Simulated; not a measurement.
# How long does CCSD(T) take for CHCl2GeN?

CHCl2GeN (SMILES N#[C][GeH]([Cl])[Cl]) has 6 atoms, and is taken here as neutral and with spin multiplicity 1. A run at the CCSD(T)/def2-TZVPP level (208 basis functions) finished in 27 s, on 4 threads of an AMD EPYC 9R45 (Zen 5). Every run below took under a minute.

Neighbour distances: Ge–Cl 2.12 Å, Ge–C 1.92 Å, C–N 1.15 Å, Ge–H 1.52 Å. Single points, run with an electronic-structure code. Each run used 4 threads of an AMD EPYC 9R45 (Zen 5).

| Method | Basis | Energy (hartree) | Correlation energy (hartree) | HOMO–LUMO gap (eV) | Dipole (D) | Wall time | Notes |
| --- | --- | --- | --- | --- | --- | --- | --- |
| LDA | def2-TZVPP (208 functions) | −3084.06850 | – | 5.68 | – | 0.45 s |  |
| BLYP-D4 | def2-TZVPP (208 functions) | −3091.03845 | – | 5.78 | – | 0.60 s |  |
| B97M-V | def2-TZVPP (208 functions) | −3090.36308 | – | 6.65 | – | 1.9 s |  |
| r²SCAN-D4 | def2-TZVPP (208 functions) | −3090.87535 | – | 6.46 | 2.86 | 1.4 s | also forces |
| HSE06-D4 | def2-TZVPP (208 functions) | −3090.30591 | – | 7.49 | – | 1.2 s |  |
| PBE0-D4 | def2-TZVPP (208 functions) | −3090.32542 | – | 8.27 | – | 1.1 s |  |
| r²SCAN0-D4 | def2-TZVPP (208 functions) | −3090.83408 | – | 8.65 | – | 1.6 s |  |
| PBE-QIDH | def2-TZVPP (208 functions) | −3089.81502 | – | – | – | 1.8 s | 21 frozen orbitals |
| MP2 | def2-QZVPP (373 functions) | −3088.76074 | −1.27625 | – | – | 6.0 s | 21 frozen orbitals |
| RPA@PBE | def2-TZVPP (208 functions) | −3088.83470 | −1.49239 | – | – | 1.4 s | 21 frozen orbitals |
| CCSD(T) | def2-TZVPP (208 functions) | −3088.44224 | −1.02825 | – | – | 27 s | 21 frozen orbitals |

On like hardware and at like settings, PBE-QIDH/def2-TZVPP took about 0.90 times as long as B97M-V/def2-TZVPP, RPA@PBE/def2-TZVPP about 0.69 times and CCSD(T)/def2-TZVPP about 14 times. A ratio under one can come from fewer iterations or a quieter host. No ratio to B97M-V/def2-TZVPP is drawn for MP2/def2-QZVPP, since the runs differ in settings.

The CCSD(T)/def2-TZVPP run was launched with `dft run in.yaml --threads 4 --pin off --events-out ev --progress --plain --max-ram 10444MiB`.

Each time is the wall time of a single run on a shared host, where other jobs can slow it. The times of the program are those of a development build of December 2026. Unless noted, its times include a search for a lower state from other starts. Results belong to these settings; their convergence is not shown here.
